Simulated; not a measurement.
# Timings for Hf8TiO16: PBE, r²SCAN and more

The system is a supercell of composition Hf8TiO16 with a charge of +3 per cell. A run at the r²SCAN level (25 atoms, 1×1×1 shifted k mesh) took 8.9 s, on one NVIDIA H100 GPU and 2 threads of an AMD EPYC 7R13 (Zen 3).

Cell: 25 atoms, edges of 7.471, 6.784 and 7.336 Å, angles of 63.8°, 65.7° and 61.7°, 11.36 Å³ per atom. Single points with forces, computed with an electronic-structure code. Settings: a 1×1×1 shifted k mesh; spin-polarised; total moment held. Hardware for each run: one NVIDIA H100 GPU and 2 threads of an AMD EPYC 7R13 (Zen 3).
- LDA (plane waves to 420 eV with PAW (an earlier set)): 3.7 s; gap 0.57 eV, net moment 1.00 μB
- PBE (plane waves to 550 eV with PAW (an earlier set)): 12 s; gap 0.91 eV, largest force 0.016 eV/Å, net moment 1.00 μB
- r²SCAN (plane waves to 500 eV with PAW (an earlier set)): 8.9 s; gap 1.45 eV, largest force 0.248 eV/Å, net moment 1.00 μB

No ratio to PBE is drawn for r²SCAN, since the runs differ in settings.

Each time is the wall time of a single run on a host shared with other jobs, which makes it rough. Other jobs may have used the GPU too. The times of the program are those of a development build of December 2026. With spin, its times can include a search for a lower state. Gaps lie between the cell's highest filled and lowest empty level on the k mesh. The 1×1×1 mesh is coarse, and a denser one would cost more. Some runs may not have reached the lowest state. Results belong to these settings; their convergence is not shown here.
